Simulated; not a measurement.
# GaSiNHCl: results and run times by method

GaSiNHCl has 5 atoms, and is taken here as neutral and with spin multiplicity 1. A run at the CCSD(T)/def2-TZVP level (159 basis functions) needed 2.2 min, on 1 thread of an AMD EPYC (Zen 3). Every run below took under five minutes.

Neighbour distances: Ga–N 2.00 Å, Si–Cl 2.20 Å, Si–N 1.70 Å, N–H 1.02 Å. Single points, computed with an electronic-structure code. Hardware for each run: 1 thread of an AMD EPYC (Zen 3).
- PBE0 (def2-TZVPD, 189 functions; also forces): 28 s; energy −2729.43599 hartree, HOMO–LUMO gap 4.50 eV, dipole 2.63 D
- CCSD(T) (def2-TZVP, 159 functions; 20 frozen orbitals): 2.2 min; energy −2727.58709 hartree, correlation energy −0.74919 hartree

No cost ratio is given, since the runs differ in settings.

The CCSD(T)/def2-TZVP run was launched with `dft run input.yaml --threads 1 --pin off --max-ram 2610MiB --events-out events.jsonl --progress --plain --runs-dir runs`.

Times are wall-clock times, each measured once on a host shared with other jobs, which makes it rough. The program was a development build of December 2026, and later builds may differ in speed. Unless noted, its times include a search for a lower state from other starts. Results belong to these settings; their convergence is not shown here.
